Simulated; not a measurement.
# What r²SCAN and B3LYP5 cost for C2H7InNO

C2H7InNO (SMILES C[N](C)[In][OH]) has 12 atoms, and is taken here as neutral and with spin multiplicity 4, which need not be its ground state. A run at the B3LYP5/def2-TZVPP level (272 basis functions) finished in 45 s, on one NVIDIA H100 GPU and 2 threads of an AMD EPYC 7R13 (Zen 3). Every run below took under a minute.

Neighbour distances include: In–O 2.08 Å, In–N 2.58 Å, C–N 1.43 Å, O–H 0.96 Å. Single points with forces, run with an electronic-structure code. Settings: core potential.

| Method | Basis | Energy (hartree) | Dipole (D) | Wall time | Hardware | Notes |
| --- | --- | --- | --- | --- | --- | --- |
| r²SCAN | def2-SVPD (171 functions) | −400.21911 | 2.50 | 41 s | 2 threads, AMD EPYC 7R13 (Zen 3) | unrestricted |
| B3LYP5 | def2-TZVPP (272 functions) | −400.36550 | 2.41 | 45 s | 1 × NVIDIA H100 + 2 threads, AMD EPYC 7R13 (Zen 3) | restricted open-shell |

No ratio is drawn from the two times, since the runs differ in hardware and settings.

The B3LYP5/def2-TZVPP run was launched with `dft run in.yaml --threads 2 --pin off --events-out ev --progress --plain --max-ram 32768MiB --backend cuda --devices 0, --max-vram 18GiB`.

Times are wall-clock times, each measured once on a shared host, where other jobs can slow it. Other jobs may have used the GPU too. The program was a development build of December 2026, and later builds may differ in speed. Unless noted, its times include a search for a lower state from other starts. Results belong to these settings; their convergence is not shown here.
